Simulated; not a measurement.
# C2H2OTe at 11 levels of theory: results, times and hardware

C2H2OTe has 6 atoms, and is taken here as neutral and with spin multiplicity 1. A run at the CCSD(T)/def2-TZVPP level (171 basis functions) needed 77 s, on 2 threads of an Arm Neoverse V1.

Neighbour distances include: C–Te 1.96 Å, C–O 1.21 Å, C–C 1.42 Å, Te–H 1.67 Å. Single points, run with an electronic-structure code. Settings: core potential. Each one ran with 2 threads of an Arm Neoverse V1.

| Method | Basis | Energy (hartree) | Correlation energy (hartree) | HOMO–LUMO gap (eV) | Dipole (D) | Wall time | Notes |
| --- | --- | --- | --- | --- | --- | --- | --- |
| LDA | def2-TZVPP (171 functions) | −418.96560 | – | 1.27 | – | 1.4 s |  |
| revPBE-D4 | def2-TZVPP (171 functions) | −420.62470 | – | 1.41 | – | 2.1 s |  |
| B97M-V | def2-TZVPP (171 functions) | −420.57340 | – | 2.12 | – | 9.5 s |  |
| r²SCAN-D4 | def2-TZVPP (171 functions) | −420.62325 | – | 1.82 | 4.71 | 4.9 s | also forces |
| BHLYP-D4 | def2-TZVPP (171 functions) | −420.45336 | – | 6.12 | – | 3.2 s |  |
| HSE06-D4 | def2-TZVPP (171 functions) | −420.42655 | – | 2.95 | – | 2.9 s |  |
| PBE0-D4 | def2-TZVPP (171 functions) | −420.43568 | – | 3.73 | – | 2.4 s |  |
| PBE-QIDH | def2-TZVPP (171 functions) | −420.23590 | – | – | – | 6.0 s | 7 frozen orbitals |
| MP2 | def2-QZVPP (313 functions) | −419.89087 | −1.18626 | – | – | 16 s | 7 frozen orbitals |
| RPA@PBE | def2-TZVPP (171 functions) | −420.07448 | −1.44277 | – | – | 7.5 s | 7 frozen orbitals |
| CCSD(T) | def2-TZVPP (171 functions) | −419.71712 | −1.02164 | – | – | 77 s | 7 frozen orbitals |

On like hardware and at like settings, PBE-QIDH/def2-TZVPP took about 4.5 times as long as LDA/def2-TZVPP, RPA@PBE/def2-TZVPP about 5.6 times and CCSD(T)/def2-TZVPP about 57 times. No ratio to LDA/def2-TZVPP is drawn for r²SCAN-D4/def2-TZVPP or MP2/def2-QZVPP, since the runs differ in settings.

The CCSD(T)/def2-TZVPP run was launched with `dft run in.yaml --threads 2 --pin off --events-out ev --progress --plain --max-ram 4352MiB`.

Times are wall-clock times, each measured once on a host shared with other jobs, which makes it rough. The times of the program are those of a development build of December 2026. Unless noted, its times include a search for a lower state from other starts. The results hold for the settings shown, and need not be converged.
